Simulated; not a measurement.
# CH6InSi: results and run times by method

CH6InSi (SMILES [CH3][In+][SiH3]) has 9 atoms, and is taken here with a charge of +1 and with spin multiplicity 1. A run at the CCSD(T)/def2-TZVP level (154 basis functions) needed 22 s, on 2 threads of an Intel Xeon Platinum 8259CL (Cascade Lake). Every run below took under a minute.

Neighbour distances: In–Si 2.62 Å, In–C 2.15 Å, Si–H 1.48 Å, C–H 1.10 Å. Single points, run with an electronic-structure code. Settings: core potential. Each one ran with 2 threads of an Intel Xeon Platinum 8259CL (Cascade Lake).

| Method | Basis | Energy (hartree) | Correlation energy (hartree) | HOMO–LUMO gap (eV) | Wall time | Notes |
| --- | --- | --- | --- | --- | --- | --- |
| PBE0 | def2-TZVPD (190 functions) | −520.93703 | – | 5.74 | 5.4 s | also forces |
| CCSD(T) | def2-TZVP (154 functions) | −519.90660 | −0.60639 | – | 22 s | 10 frozen orbitals |

No cost ratio is given, since the runs differ in settings.

Another geometry was used too. Neighbour distances: In–Si 2.79 Å, In–C 2.31 Å, Si–H 1.47 to 1.48 Å, C–H 1.09 Å. Single point, run with an electronic-structure code. Settings: def2-SVP (88 functions); no search from other starts; core potential. r²SCAN-D4 took 1.5 s on 2 threads of an Intel Xeon Platinum 8259CL (Cascade Lake). Result: energy −520.96212 hartree, HOMO–LUMO gap 4.22 eV.

The CCSD(T)/def2-TZVP run was launched with `dft run input.yaml --threads 2 --pin off --max-ram 4350MiB --events-out events.jsonl --progress --plain --runs-dir runs`.

Times are wall-clock times, each measured once on a shared host, where other jobs can slow it. The program was a development build of December 2026, and later builds may differ in speed. Unless noted, its times include a search for a lower state from other starts. Results belong to these settings; their convergence is not shown here.
